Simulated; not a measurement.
Timings for RuOF: PBE, CCSDT(Q) and more

RuOF has 3 atoms, and is taken here with a charge of +1 and with spin multiplicity 3, which need not be its ground state. A run at the CCSDT(Q)/def2-SVP level (59 basis functions) needed 55 s, on one NVIDIA H100 GPU and 2 threads of an AMD EPYC 7R13 (Zen 3).

Neighbour distances: Ru–F 1.86 Å, Ru–O 1.66 Å. Single points, computed with an electronic-structure code. Settings: def2-SVP (59 functions); core potential.

Method    Energy (hartree)  Correlation energy (hartree)  Wall time  Hardware                                            Notes
PBE       −269.29229        –                             19 s       1 thread, AMD EPYC 7R13 (Zen 3)                     unrestricted
r²SCAN    −269.38035        –                             41 s       1 thread, AMD EPYC 7R13 (Zen 3)                     unrestricted
HF        −267.87473        –                             10 s       1 thread, AMD EPYC 7R13 (Zen 3)                     unrestricted
B3LYP     −269.43526        –                             5.0 s      1 thread, AMD EPYC 7R13 (Zen 3)                     unrestricted
PBE0      −269.21239        –                             5.0 s      1 thread, AMD EPYC 7R13 (Zen 3)                     unrestricted
ωB97M-V   −269.25750        –                             20 s       1 thread, AMD EPYC 7R13 (Zen 3)                     unrestricted
B2PLYP    −269.06912        –                             26 s       1 thread, AMD EPYC 7R13 (Zen 3)                     6 frozen orbitals; unrestricted
RPA@PBE   −268.65718        −0.91334                      27 s       1 thread, AMD EPYC 7R13 (Zen 3)                     6 frozen orbitals; unrestricted
CCSD(T)   −268.45389        −0.63735                      95 s       1 thread, AMD EPYC 7R13 (Zen 3)                     6 frozen orbitals; restricted open-shell
CCSDT(Q)  −268.45896        −0.64241                      55 s       1 × NVIDIA H100 + 2 threads, AMD EPYC 7R13 (Zen 3)  6 frozen orbitals; restricted open-shell

No ratio to PBE is drawn for the higher levels, because of different hardware or settings or searches for a lower state. ⟨S²⟩ of the unrestricted determinant reaches 3.19, against 2.00 for a pure spin state. CCSDT(Q) lies 5.07 millihartree below CCSD(T). The T1 diagnostic reaches 0.049, so coupled cluster is less dependable here than usual.

The CCSDT(Q) run was launched with:
    dft run in.yaml --threads 2 --pin off --events-out ev --progress --plain --max-ram 24576MiB --backend cuda --devices 0, --max-vram 18GiB

Each time is the wall time of a single run on a host shared with other jobs, which makes it rough. Other jobs may have used the GPU too. The program was a development build of December 2026, and later builds may differ in speed. Unless noted, its times include a search for a lower state from other starts. Results belong to these settings; their convergence is not shown here.
